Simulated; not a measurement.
# The cost of calculations on CH5BLiS

CH5BLiS (SMILES [Li][SH+]CB) has 9 atoms, and is taken here with a charge of +1 and with spin multiplicity 1. A run at the r²SCAN-D4/def2-SVP level (80 basis functions) needed 1.8 s, on 1 thread of an Intel Xeon Platinum 8259CL (Cascade Lake). Every run below took under ten seconds.

Neighbour distances include: C–S 1.86 Å, Li–S 2.36 Å, B–C 1.57 Å, S–H 1.33 Å. Single points, run with an electronic-structure code. Each run used 1 thread of an Intel Xeon Platinum 8259CL (Cascade Lake).

| Method | Basis | Energy (hartree) | Wall time | Notes |
| --- | --- | --- | --- | --- |
| r²SCAN-D4 | def2-SVP (80 functions) | −471.19431 | 1.8 s | no search from other starts |
| HF | STO-3G (29 functions) | −465.08029 | 0.20 s |  |

No ratio is drawn from the two times, since the runs differ in settings.

The r²SCAN-D4/def2-SVP run was launched with `dft run input.yaml --threads 1 --pin off --max-ram 2610MiB --events-out events.jsonl --progress --plain --runs-dir runs`.

Times are wall-clock times, each measured once on a shared host, where other jobs can slow it. The times of the program are those of a development build of December 2026. Unless noted, its times include a search for a lower state from other starts. The results hold for the settings shown, and need not be converged.
